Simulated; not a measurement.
# The cost of calculations on C2H6O2SSi

C2H6O2SSi (SMILES OC([SiH3])=C(O)S) has 12 atoms, and is taken here as neutral and with spin multiplicity 1. A run at the CCSD(T)/def2-TZVPP level (292 basis functions) finished in 3.8 s, on one NVIDIA H100 GPU and 2 threads of an AMD EPYC 7R13 (Zen 3).

Neighbour distances include: C–S 1.74 Å, Si–C 1.86 Å, C–O 1.35 to 1.38 Å, C–C 1.34 Å. Single points, computed with an electronic-structure code. Hardware for each run: one NVIDIA H100 GPU and 2 threads of an AMD EPYC 7R13 (Zen 3).

| Method | Basis | Energy (hartree) | Correlation energy (hartree) | HOMO–LUMO gap (eV) | Dipole (D) | Wall time | Notes |
| --- | --- | --- | --- | --- | --- | --- | --- |
| PBE-D4 | def2-TZVPP (292 functions) | −917.47465 | – | 3.90 | 1.85 | 1.9 s | also forces |
| r²SCAN-D4 | def2-TZVPP (292 functions) | −917.87230 | – | 4.28 | 1.90 | 2.4 s | also forces |
| PBE0-D4 | def2-TZVPP (292 functions) | −917.53646 | – | 5.95 | – | 1.8 s |  |
| ωB97M-V | def2-TZVPP (292 functions) | −917.91865 | – | 10.04 | 1.87 | 3.0 s | also forces |
| ωB97X-V | def2-TZVPP (292 functions) | −917.86119 | – | 10.30 | – | 2.4 s |  |
| B2PLYP | def2-TZVPP (292 functions) | −917.62453 | – | – | – | 2.4 s | 14 frozen orbitals |
| MP2 | def2-QZVPP (548 functions) | −916.71511 | −1.18668 | – | – | 3.9 s | 14 frozen orbitals |
| CCSD(T) | def2-TZVPP (292 functions) | −916.69396 | −1.19654 | – | – | 3.8 s | 14 frozen orbitals |

No ratio to PBE-D4/def2-TZVPP is drawn for the higher levels, because of different settings or a GPU on a shared host.

The CCSD(T)/def2-TZVPP run was launched with `dft run in.yaml --threads 2 --pin off --events-out ev --progress --plain --max-ram 22528MiB --backend cuda --devices 0, --max-vram 18GiB`.

Times are wall-clock times, each measured once on a shared host, where other jobs can slow it. Other jobs may have used the GPU too. The program was a development build of December 2026, and later builds may differ in speed. Unless noted, its times include a search for a lower state from other starts. The results hold for the settings shown, and need not be converged.
